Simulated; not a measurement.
# GeSi2H3OF: results and run times by method

GeSi2H3OF has 8 atoms, and is taken here as neutral and with spin multiplicity 1. A run at the CCSD(T)/def2-SVP level (111 basis functions) finished in 13 s, on 2 threads of an Arm Neoverse V1. Every run below took under a minute.

Neighbour distances include: Ge–Si 2.30 to 2.43 Å, Si–Si 2.56 Å, Si–F 1.62 Å, Si–O 1.67 to 1.73 Å. Single points, run with an electronic-structure code. Hardware for each run: 2 threads of an Arm Neoverse V1.
- PBE0 (def2-TZVPD, 247 functions; also forces): 13 s; energy −2832.38033 hartree, HOMO–LUMO gap 3.85 eV, dipole 2.67 D
- MP2 (def2-TZVPP, 236 functions; 21 frozen orbitals): 8.4 s; energy −2830.42997 hartree, correlation energy −0.96404 hartree
- CCSD(T) (def2-SVP, 111 functions; 21 frozen orbitals): 13 s; energy −2829.58363 hartree, correlation energy −0.82767 hartree

No ratio to PBE0/def2-TZVPD is drawn for MP2/def2-TZVPP or CCSD(T)/def2-SVP, since the runs differ in settings.

Another geometry was used too. Neighbour distances include: Ge–Si 2.42 to 2.44 Å, Si–Si 2.72 Å, Si–F 1.63 Å, Si–O 1.60 to 1.70 Å. Single point, computed with an electronic-structure code. Settings: def2-SVP (111 functions); no search from other starts. r²SCAN-D4 took 2.5 s on 2 threads of an Arm Neoverse V1. Result: energy −2832.20351 hartree.

The CCSD(T)/def2-SVP run was launched with `dft run input.yaml --threads 2 --pin off --max-ram 4350MiB --events-out events.jsonl --progress --plain --runs-dir runs`.

Times are wall-clock times, each measured once on a shared host, where other jobs can slow it. The times of the program are those of a development build of December 2026. Unless noted, its times include a search for a lower state from other starts. The results hold for the settings shown, and need not be converged.
